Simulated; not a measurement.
# Na2S2 at 10 levels of theory: results, times and hardware

Na2S2 has 4 atoms, and is taken here with a charge of −1 and with spin multiplicity 4, which need not be its ground state. A run at the CCSD(T)/def2-TZVPD level (162 basis functions) needed 3.9 min, on 2 threads of an Arm Neoverse V2, building on an earlier run. Every run below took under five minutes.

Neighbour distances: Na–S 2.72 Å, Na–Na 3.32 Å. Single points, run with an electronic-structure code. Settings: def2-TZVPD (162 functions); unrestricted; no search from other starts; started from an earlier run. Hardware for each run: 2 threads of an Arm Neoverse V2.

| Method | Energy (hartree) | Correlation energy (hartree) | Wall time | Notes |
| --- | --- | --- | --- | --- |
| LDA | −1116.60830 | – | 6.0 s |  |
| PBE-D4 | −1120.48110 | – | 11 s |  |
| B97M-V | −1120.77173 | – | 55 s |  |
| r²SCAN-D4 | −1120.94010 | – | 25 s |  |
| HF | −1118.88639 | – | 9.5 s |  |
| HSE06-D4 | −1120.55010 | – | 15 s |  |
| PBE0-D4 | −1120.57384 | – | 15 s |  |
| ωB97M-V | −1120.97242 | – | 91 s |  |
| RPA@PBE | −1119.92254 | −1.07511 | 10 s | 12 frozen orbitals |
| CCSD(T) | −1119.59867 | −0.71226 | 3.9 min | 12 frozen orbitals |

No ratio to PBE-D4 is drawn for the higher levels, because of different settings or a start from an earlier run. The highest filled level lies above zero in at least one run, where the extra charge is then held only by the finite basis. The T1 diagnostic reaches 0.065, so coupled cluster is less dependable here than usual.

The CCSD(T) run was launched with `dft run in.yaml --threads 2 --pin off --events-out ev --progress --plain --max-ram 4352MiB`.

Times are wall-clock times, each measured once on a host shared with other jobs, which makes it rough. The times of the program are those of a development build of December 2026. The results hold for the settings shown, and need not be converged.
